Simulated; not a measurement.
# How long does HSE06 take for In32BiO47?

The system is a supercell of composition In32BiO47 with a charge of −1 per cell. A run at the HSE06 level (80 atoms, 1×1×1 shifted k mesh) finished in 44 s, on one NVIDIA GB300 GPU and 8 threads of an Arm Neoverse V2.

Cell: 80 atoms, edges of 10.161 Å, angles of 90°, 13.12 Å³ per atom. Single points with forces, populations and analysis of states, run with an electronic-structure code. Settings: a 1×1×1 shifted k mesh; no spin polarisation; symmetry off. Each run used one NVIDIA GB300 GPU and 8 threads of an Arm Neoverse V2.
- r²SCAN (plane waves to 500 eV with PAW): 7.3 s; gap 0.82 eV, largest force 0.266 eV/Å
- HSE06 (plane waves to 420 eV with PAW): 44 s; gap 1.05 eV, largest force 0.349 eV/Å

No cost ratio is given, since the runs differ in settings. At one k point in this cell, the results of HSE06 may be off.

The HSE06 run was launched with `dft run in.yaml --threads 8 --pin off --max-ram 118750MiB --runs-dir r --events-out ev --progress --plain --backend cuda --devices 0,`.

Times are wall-clock times, each measured once on a shared host, where other jobs can slow it. Other jobs may have used the GPU too. The program was a development build of December 2026, and later builds may differ in speed. Gaps lie between the cell's highest filled and lowest empty level on the k mesh. Results belong to these settings; their convergence is not shown here.
